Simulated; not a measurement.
# B5N5: results and run times by method

The system is an interface cell of composition B5N5. A relaxation of the atoms and part of the cell at the r²SCAN level (10 atoms, 12×12×4 k mesh) took 20 s, on 4 threads of an Intel Xeon 6975P-C (Granite Rapids). Every run below took under a minute.

Starting cell: 10 atoms, edges of 2.552, 2.552 and 10.418 Å, angles of 90°, 90° and 120°. Relaxation of the atoms and part of the cell, run with an electronic-structure code. Settings: plane waves to 500 eV with PAW (an earlier set); a 12×12×4 k mesh; no spin polarisation. r²SCAN took 20 s on 4 threads of an Intel Xeon 6975P-C (Granite Rapids). Result: gap 5.48 eV.

Another structure of this composition, at the start: 10 atoms, edges of 2.563, 2.563 and 10.462 Å, angles of 90°, 90° and 120°. Relaxation of the atoms and part of the cell, run with an electronic-structure code. Further output: fields on a grid. Settings: plane waves to 600 eV with PAW (an earlier set); a 12×12×4 k mesh; no spin polarisation. PBE took 35 s on 4 threads of an Arm Neoverse V1. Result: gap 4.92 eV.

The r²SCAN run was launched with `dft run input.yaml --threads 4 --pin off --max-ram 10240MiB --backend cpu --events-out ev --progress --plain --runs-dir out`.

Times are wall-clock times, each measured once on a host shared with other jobs, which makes it rough. The times of the program are those of a development build of December 2026. Gaps lie between the cell's highest filled and lowest empty level on the k mesh. The results hold for the settings shown, and need not be converged.
